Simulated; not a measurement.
How long does CCSD(T) take for C2H2F?

C2H2F has 5 atoms, and is taken here with a charge of +1 and with spin multiplicity 1. A run at the CCSD(T)/def2-TZVPP level (121 basis functions) finished in 6.5 s, on 2 threads of an Arm Neoverse V1.

Neighbour distances: C–F 1.16 Å, C–H 1.10 Å. No bond of normal length joins CH2 and CF, which come within 2.73 Å. Single points, run with an electronic-structure code. Settings: def2-TZVPP (121 functions). Each one ran with 2 threads of an Arm Neoverse V1.

Method     Energy (hartree)  Correlation energy (hartree)  HOMO–LUMO gap (eV)  Wall time  Notes
PBE-D4     −176.47727        –                             –                   1.4 s
r²SCAN-D4  −176.57749        –                             –                   2.9 s
B3LYP-D4   −176.68043        –                             –                   1.1 s
PBE0-D4    −176.47187        –                             1.78                1.1 s
ωB97M-V    −176.62194        –                             –                   2.7 s
CCSD(T)    −176.36348        −0.54385                      –                   6.5 s      3 frozen orbitals

At the same numerical settings on the same kind of machine, r²SCAN-D4 took about 2.2 times as long as PBE-D4, ωB97M-V about 2.0 times and CCSD(T) about 4.8 times.

The CCSD(T) run was launched with:
    dft run in.yaml --threads 2 --pin off --events-out ev --progress --plain --max-ram 4352MiB

Times are wall-clock times, each measured once on a shared host, where other jobs can slow it. The times of the program are those of a development build of December 2026. Unless noted, its times include a search for a lower state from other starts. The results hold for the settings shown, and need not be converged.
